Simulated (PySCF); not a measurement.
C5H3F3O2 at 2 levels of theory: results, times and hardware

C5H3F3O2 (SMILES C=C(C(=O)O)C(F)=C(F)F) has 13 atoms, and is taken here as neutral and with spin multiplicity 1. An NMR calculation at the PBE0/pcSseg-1 level (185 basis functions) needed 25 s in PySCF, on 1 thread of an Arm Neoverse V1. Every run below took under a minute.

Neighbour distances include: C–F 1.32 to 1.35 Å, C–O 1.20 to 1.33 Å, C–C 1.34 to 1.50 Å, O–H 0.97 Å. NMR calculations with field gradients, computed with PySCF 2.14.0 (with in-house routines). Settings: density fitting. Each one ran with 1 thread of an Arm Neoverse V1.

Method  Basis                     Mean C shielding (ppm)  Mean H shielding (ppm)  HOMO–LUMO gap (eV)  Wall time  Notes
PBE     IGLO-II (238 functions)   38.0                    25.95                   3.31                49 s       also a triplet excitation
PBE0    pcSseg-1 (185 functions)  37.6                    25.17                   5.39                25 s

No cost ratio is given, since the runs differ in settings.

Each time is the wall time of a single run on a shared host, where other jobs can slow it. Results belong to these settings; their convergence is not shown here.
